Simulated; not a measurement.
# C7H13 at 2 levels of theory: results, times and hardware

C7H13 (SMILES C=C(CC)[C+](C)C) has 20 atoms, and is taken here with a charge of +1 and with spin multiplicity 1. A run at the r²SCAN-D4/def2-SVP level (163 basis functions) took 2.9 s, on 4 threads of an Arm Neoverse V2.

Neighbour distances: C–C 1.36 to 1.52 Å, C–H 1.08 to 1.10 Å. Single points, computed with an electronic-structure code. Each one ran with 4 threads of an Arm Neoverse V2.
- r²SCAN-D4 (def2-SVP, 163 functions; no search from other starts): 2.9 s; energy −273.89573 hartree
- HF (STO-3G, 48 functions): 0.35 s; energy −269.17018 hartree

No cost ratio is given, since the runs differ in settings.

The r²SCAN-D4/def2-SVP run was launched with `dft run input.yaml --threads 4 --pin off --max-ram 7830MiB --events-out events.jsonl --progress --plain --runs-dir runs`.

Times are wall-clock times, each measured once on a host shared with other jobs, which makes it rough. The times of the program are those of a development build of December 2026. Unless noted, its times include a search for a lower state from other starts. Results belong to these settings; their convergence is not shown here.
